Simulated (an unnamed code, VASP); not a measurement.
The cost of calculations on KTmS2

The system is a periodic cell of composition KTmS2.

Cell: 4 atoms, edges of 7.564, 7.554 and 7.554 Å, angles of 30.9°, 30.6° and 30.6°, 24.92 Å³ per atom. Single points with forces and stress, run with VASP 6.6.1. Settings: plane waves to 600 eV with PAW (K_sv, S, Tm); a 4×4×4 k mesh; no spin polarisation. Each one ran with 1 MPI rank on an AMD EPYC 7R13 (Zen 3).

Method  Gap (eV)  Pressure (GPa)  Largest force (eV/Å)  Wall time
LDA     none      −2.9            0.202                 14 min
PBE     none      1.5             0.036                 14 min

No cost ratio is given, because of possibly different loads on the hosts. A busy host probably lengthened the runs of LDA and PBE.

Another cell: 4 atoms, space group R-3m, edges of 7.596 Å, angles of 30.4°, 24.92 Å³ per atom. Single point with forces, stress and populations, computed with the unnamed code. Settings: plane waves to 500 eV with PAW; a 6×6×6 k mesh; no spin polarisation; r²SCAN+U (U = 4 eV on Tm) on 4 threads of an Arm Neoverse V2. Result: gap 0.15 eV, pressure 0.9 GPa, largest force 0.078 eV/Å.

The r²SCAN+U run was launched with:
    dft run input.yaml --threads 4 --pin off --max-ram 6144MiB --backend cpu --events-out ev --progress --plain --runs-dir out

Times are wall-clock times, each measured once on a shared host, where other jobs can slow it. Gaps are read on the k mesh, which can miss the band edges. The 4×4×4 mesh is coarse, and a denser one would cost more. Results belong to these settings; their convergence is not shown here.
